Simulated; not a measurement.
# Mg3CdO4 at 3 levels of theory: results, times and hardware

The system is a crystal of composition Mg3CdO4. A run at the HSE06 level (8 atoms, 4×4×6 k mesh) took 15 min, on 1 thread of an Arm Neoverse V2.

Cell: 8 atoms, space group Cmmm, edges of 5.406, 5.406 and 3.108 Å, angles of 90°, 90° and 109.3°, 10.71 Å³ per atom. Single points, computed with an electronic-structure code. Settings: no spin polarisation. Hardware for each run: 1 thread of an Arm Neoverse V2.

| Method | Basis | k mesh | Gap (eV) | Pressure (GPa) | Largest force (eV/Å) | Wall time | Notes |
| --- | --- | --- | --- | --- | --- | --- | --- |
| PBE | PAW, 420 eV | 6×6×10 | 2.23 | – | – | 19 s | started from an earlier run; also analysis of states |
| r²SCAN | PAW, 500 eV | 6×6×10 | 2.90 | −5.2 | 0.117 | 35 s | also forces and stress |
| HSE06 | PAW, 420 eV | 4×4×6 | 3.78 | −5.6 | 0.200 | 15 min | also forces, stress, bands on a path, DOS, populations and fields on a grid |

No ratio to PBE is drawn for r²SCAN or HSE06, since the runs differ in settings.

The HSE06 run was launched with `dft run input.yaml --threads 1 --pin off --max-ram 2560MiB --backend cpu --events-out ev --progress --plain --runs-dir out`.

Times are wall-clock times, each measured once on a host shared with other jobs, which makes it rough. The times of the program are those of a development build of December 2026. Gaps are read on the k mesh, which can miss the band edges. The results hold for the settings shown, and need not be converged.
